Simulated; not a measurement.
# The cost of calculations on C3H7Al

C3H7Al has 11 atoms, and is taken here with a charge of +1 and with spin multiplicity 2. A run at the r²SCAN-D4/def2-SVP level (95 basis functions) finished in 2.0 s, on 2 threads of an Intel Xeon Platinum 8488C (Sapphire Rapids). Every run below took under ten seconds.

Neighbour distances: Al–C 2.07 Å, C–C 1.54 Å, Al–H 1.53 Å, C–H 1.09 Å. Single points, run with an electronic-structure code. Settings: unrestricted. Hardware for each run: 2 threads of an Intel Xeon Platinum 8488C (Sapphire Rapids).
- r²SCAN-D4 (def2-SVP, 95 functions; no search from other starts): 2.0 s; energy −360.34393 hartree
- HF (STO-3G, 31 functions): 0.14 s; energy −355.09039 hartree

No cost ratio is given, since the runs differ in settings.

The r²SCAN-D4/def2-SVP run was launched with `dft run input.yaml --threads 2 --pin off --max-ram 4350MiB --events-out events.jsonl --progress --plain --runs-dir runs`.

Times are wall-clock times, each measured once on a host shared with other jobs, which makes it rough. The times of the program are those of a development build of December 2026. Unless noted, its times include a search for a lower state from other starts. Results belong to these settings; their convergence is not shown here.
